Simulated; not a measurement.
How long does r²SCAN take for C2HFInO?

C2HFInO (SMILES F[CH][C][O][In]) has 6 atoms, and is taken here as neutral and with spin multiplicity 2. A run at the r²SCAN-D4/def2-SVP level (87 basis functions) finished in 5.4 s, on 2 threads of an Arm Neoverse N1. Every run below took under ten seconds.

Neighbour distances include: In–O 2.02 Å, C–F 1.37 Å, C–O 1.28 Å, C–C 1.31 Å. Single points, computed with an electronic-structure code. Settings: unrestricted. Hardware for each run: 2 threads of an Arm Neoverse N1.

Method     Basis                    Energy (hartree)  Wall time  Notes
r²SCAN-D4  def2-SVP (87 functions)  −441.69961        5.4 s      no search from other starts; core potential
HF         STO-3G (48 functions)    −5930.04104       4.8 s

No cost ratio is given, since the runs differ in settings. ⟨S²⟩ of the unrestricted determinant reaches 0.96, against 0.75 for a pure spin state.

The r²SCAN-D4/def2-SVP run was launched with:
    dft run input.yaml --threads 2 --pin off --max-ram 4350MiB --events-out events.jsonl --progress --plain --runs-dir runs

Each time is the wall time of a single run on a host shared with other jobs, which makes it rough. The program was a development build of December 2026, and later builds may differ in speed. Unless noted, its times include a search for a lower state from other starts. The results hold for the settings shown, and need not be converged.
